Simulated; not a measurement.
# GaBNH3F: results and run times by method

GaBNH3F (SMILES B[NH+]=[Ga-2][F]) has 7 atoms, and is taken here with a charge of −1 and with spin multiplicity 1. A run at the CCSD(T)/def2-SVPD level (125 basis functions) took 7.8 s, on 2 threads of an Intel Xeon 6975P-C (Granite Rapids).

Neighbour distances include: Ga–F 1.90 Å, Ga–N 2.00 Å, B–N 1.38 Å, N–H 1.02 Å. Single points, run with an electronic-structure code. Each one ran with 2 threads of an Intel Xeon 6975P-C (Granite Rapids).

| Method | Basis | Energy (hartree) | Correlation energy (hartree) | HOMO–LUMO gap (eV) | Wall time | Notes |
| --- | --- | --- | --- | --- | --- | --- |
| PBE0 | def2-TZVPD (195 functions) | −2105.87166 | – | 4.49 | 2.7 s | also forces |
| MP2 | def2-TZVPPD (219 functions) | −2104.57332 | −0.80726 | – | 3.0 s | 12 frozen orbitals |
| CCSD(T) | def2-SVPD (125 functions) | −2104.04379 | −0.73238 | – | 7.8 s | 12 frozen orbitals |

No ratio to PBE0/def2-TZVPD is drawn for MP2/def2-TZVPPD or CCSD(T)/def2-SVPD, since the runs differ in settings.

Another geometry was used too. Neighbour distances include: Ga–F 1.98 Å, Ga–N 2.11 Å, B–N 1.37 Å, N–H 1.02 Å. Single point, run with an electronic-structure code. Settings: def2-SVPD (125 functions); no search from other starts. r²SCAN-D4 took 1.1 s on 2 threads of an Intel Xeon 6975P-C (Granite Rapids). Result: energy −2105.77074 hartree, HOMO–LUMO gap 3.42 eV.

The CCSD(T)/def2-SVPD run was launched with `dft run input.yaml --threads 2 --pin off --max-ram 4350MiB --events-out events.jsonl --progress --plain --runs-dir runs`.

Each time is the wall time of a single run on a host shared with other jobs, which makes it rough. The program was a development build of December 2026, and later builds may differ in speed. Unless noted, its times include a search for a lower state from other starts. The results hold for the settings shown, and need not be converged.
